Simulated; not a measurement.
# How long does r²SCAN take for CsTlF4?

The system is a periodic cell of composition CsTlF4. A run at the r²SCAN level (24 atoms, 3×4×3 k mesh) took 2.8 min, on 2 threads of an Intel Xeon at 2.5 GHz (Skylake/Cascade Lake). Every run below took under five minutes.

Cell: 24 atoms, space group Pca2_1, edges of 8.561, 6.681 and 8.727 Å, angles of 90°, 20.80 Å³ per atom. Single points with forces, stress, populations and field gradients, run with an electronic-structure code. Settings: a 3×4×3 k mesh; no spin polarisation. Each one ran with 2 threads of an Intel Xeon at 2.5 GHz (Skylake/Cascade Lake).

| Method | Basis | Gap (eV) | Pressure (GPa) | Largest force (eV/Å) | Wall time |
| --- | --- | --- | --- | --- | --- |
| PBE | PAW, 420 eV | 2.78 | 0.2 | 0.130 | 92 s |
| r²SCAN | PAW, 500 eV | 3.24 | −2.6 | 0.465 | 2.8 min |

No cost ratio is given, since the runs differ in settings.

The r²SCAN run was launched with `dft run input.yaml --threads 2 --pin off --max-ram 5120MiB --backend cpu --events-out ev --progress --plain --runs-dir out`.

Times are wall-clock times, each measured once on a host shared with other jobs, which makes it rough. The times of the program are those of a development build of December 2026. Gaps are read on the k mesh, which can miss the band edges. The results hold for the settings shown, and need not be converged.
